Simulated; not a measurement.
# What HF and r²SCAN cost for CHFNaO

CHFNaO has 5 atoms, and is taken here with a charge of +1 and with spin multiplicity 1. A run at the r²SCAN-D4/def2-SVP level (62 basis functions) finished in 4.8 s, on 1 thread of an Intel Xeon at 2.5 GHz (Skylake/Cascade Lake). Every run below took under ten seconds.

Neighbour distances: Na–O 1.96 Å, C–F 1.20 Å, O–H 0.96 Å. No bond of normal length joins CF and NaHO, which come within 2.03 Å. Single points, run with an electronic-structure code. Hardware for each run: 1 thread of an Intel Xeon at 2.5 GHz (Skylake/Cascade Lake).

| Method | Basis | Energy (hartree) | Wall time | Notes |
| --- | --- | --- | --- | --- |
| r²SCAN-D4 | def2-SVP (62 functions) | −375.27213 | 4.8 s | no search from other starts |
| HF | STO-3G (25 functions) | −369.31593 | 0.68 s |  |

No ratio is drawn from the two times, since the runs differ in settings.

The r²SCAN-D4/def2-SVP run was launched with `dft run input.yaml --threads 1 --pin off --max-ram 2610MiB --events-out events.jsonl --progress --plain --runs-dir runs`.

Each time is the wall time of a single run on a host shared with other jobs, which makes it rough. The times of the program are those of a development build of December 2026. Unless noted, its times include a search for a lower state from other starts. Results belong to these settings; their convergence is not shown here.
